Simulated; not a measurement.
# How long does r²SCAN take for Sc3BP4?

The system is a crystal of composition Sc3BP4. A run at the r²SCAN level (16 atoms, 6×6×6 k mesh) took 1.9 min, on 1 thread of an AMD EPYC 7B13 (Zen 3). Every run below took under ten minutes.

Cell: 16 atoms, space group P-42_1c, edges of 6.331, 6.331 and 6.741 Å, angles of 90°, 16.89 Å³ per atom. Single points with forces and stress, computed with an electronic-structure code. Settings: a 6×6×6 k mesh; no spin polarisation. Each one ran with 1 thread of an AMD EPYC 7B13 (Zen 3).

| Method | Basis | Gap (eV) | Pressure (GPa) | Largest force (eV/Å) | Wall time | Notes |
| --- | --- | --- | --- | --- | --- | --- |
| PBE | PAW, 420 eV | none | 0.0 | 0.006 | 6.9 min | also bands on a path, DOS, populations and fields on a grid |
| r²SCAN | PAW, 500 eV | none | −0.1 | 0.068 | 1.9 min |  |

No cost ratio is given, since the runs differ in settings.

The r²SCAN run was launched with `dft run input.yaml --threads 1 --pin off --max-ram 2560MiB --backend cpu --events-out ev --progress --plain --runs-dir out`.

Each time is the wall time of a single run on a host shared with other jobs, which makes it rough. The times of the program are those of a development build of December 2026. Results belong to these settings; their convergence is not shown here.
